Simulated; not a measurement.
# How long does RPA@PBE take for Ag3H3?

Ag3H3 has 6 atoms, and is taken here with a charge of −1 and with spin multiplicity 2. A run at the RPA@PBE/def2-TZVPD level (147 basis functions) needed 5.5 s, on 4 threads of an Arm Neoverse V1, building on an earlier run.

Neighbour distances: Ag–Ag 2.83 Å, Ag–H 1.66 to 1.87 Å. Single points, run with an electronic-structure code. Settings: unrestricted; no search from other starts. Hardware for each run: 4 threads of an Arm Neoverse V1.

| Method | Basis | Energy (hartree) | Correlation energy (hartree) | Wall time | Notes |
| --- | --- | --- | --- | --- | --- |
| PBE-D4 | def2-TZVPD (147 functions) | −442.89116 | – | 2.6 s | core potential; started from an earlier run; also forces |
| B97M-V | def2-TZVPD (147 functions) | −442.82402 | – | 11 s | core potential; started from an earlier run |
| r²SCAN-D4 | def2-TZVPD (147 functions) | −443.00214 | – | 6.0 s | core potential; started from an earlier run |
| HF | STO-3G (84 functions) | −15441.32292 | – | 11 s |  |
| CAM-B3LYP-D4 | def2-TZVPD (147 functions) | −442.74851 | – | 3.6 s | core potential; started from an earlier run |
| PBE0-D4 | def2-TZVPD (147 functions) | −442.82526 | – | 2.9 s | core potential; started from an earlier run |
| r²SCANh-D4 | def2-TZVPD (147 functions) | −442.94900 | – | 6.5 s | core potential; started from an earlier run |
| B2PLYP | def2-TZVPD (147 functions) | −442.39326 | – | 5.5 s | no frozen orbitals; core potential; started from an earlier run |
| MP2 | def2-TZVPD (147 functions) | −441.63325 | −1.53352 | 2.9 s | no frozen orbitals; core potential; started from an earlier run |
| RPA@PBE | def2-TZVPD (147 functions) | −442.05854 | −2.03863 | 5.5 s | no frozen orbitals; core potential; started from an earlier run |

No ratio to PBE-D4/def2-TZVPD is drawn for the higher levels, since the runs differ in settings. The highest filled level lies above zero in at least one run, where the extra charge is then held only by the finite basis. ⟨S²⟩ of the unrestricted determinant reaches 2.04, against 0.75 for a pure spin state.

The RPA@PBE/def2-TZVPD run was launched with `dft run in.yaml --threads 4 --pin off --events-out ev --progress --plain --max-ram 3916MiB`.

Each time is the wall time of a single run on a shared host, where other jobs can slow it. The times of the program are those of a development build of December 2026. The results hold for the settings shown, and need not be converged.
